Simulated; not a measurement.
# Mo6Fe7: results and run times by method

The system is a crystal of composition Mo6Fe7. A run at the r²SCAN level (13 atoms, 7×7×7 k mesh) finished in 3.0 min, on 1 thread of an Intel Xeon Platinum 8488C (Sapphire Rapids), building on an earlier run.

Starting cell: 13 atoms, space group R-3m, edges of 9.089 Å, angles of 30.2°, 12.97 Å³ per atom. Relaxation of cell and atoms, run with an electronic-structure code. Further output: populations. Settings: plane waves to 420 eV with PAW; a 12×12×12 k mesh; spin-polarised. PBE took 42 min on 4 threads of an Arm Neoverse V2. Result: relaxed volume 12.94 Å³/atom, no gap, net moment 2.21 μB.

Another cell: 13 atoms, space group R-3m, edges of 4.792, 9.189 and 4.792 Å, angles of 105.1°, 60° and 105.1°, 13.40 Å³ per atom. Single point with forces, stress, bands on a path, DOS, populations and fields on a grid, run with an electronic-structure code. Settings: plane waves to 500 eV with PAW; a 7×7×7 k mesh; no spin polarisation; started from an earlier run. r²SCAN took 3.0 min on 1 thread of an Intel Xeon Platinum 8488C (Sapphire Rapids). Result: no gap, pressure −17.9 GPa, largest force 0.305 eV/Å.

The r²SCAN run was launched with `dft run input.yaml --threads 1 --pin off --max-ram 2560MiB --backend cpu --events-out ev --progress --plain --runs-dir out`.

Each time is the wall time of a single run on a host shared with other jobs, which makes it rough. The program was a development build of December 2026, and later builds may differ in speed. With spin, its times can include a search for a lower state. Results belong to these settings; their convergence is not shown here.
